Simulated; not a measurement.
# The cost of calculations on Mg64Si31O

The system is a supercell of composition Mg64Si31O. A run at the HSE06 level (96 atoms, 1×1×1 shifted k mesh) needed 39 s, on one NVIDIA GB200 GPU and 8 threads of an Arm Neoverse V2.

Cell: 96 atoms, edges of 12.649 Å, angles of 90°, 21.08 Å³ per atom. Single points with forces, populations and analysis of states, computed with an electronic-structure code. Settings: a 1×1×1 shifted k mesh; no spin polarisation; symmetry off. Each run used one NVIDIA GB200 GPU and 8 threads of an Arm Neoverse V2.
- r²SCAN (plane waves to 500 eV with PAW): 7.4 s; gap 0.82 eV, largest force 0.091 eV/Å
- HSE06 (plane waves to 420 eV with PAW): 39 s; gap 0.94 eV, largest force 0.123 eV/Å

No ratio is drawn from the two times, since the runs differ in settings.

The HSE06 run was launched with `dft run in.yaml --threads 8 --pin off --max-ram 118750MiB --runs-dir r --events-out ev --progress --plain --backend cuda --devices 0, --max-vram 170GiB`.

Each time is the wall time of a single run on a shared host, where other jobs can slow it. Other jobs may have used the GPU too. The times of the program are those of a development build of December 2026. Gaps lie between the cell's highest filled and lowest empty level on the k mesh. The results hold for the settings shown, and need not be converged.
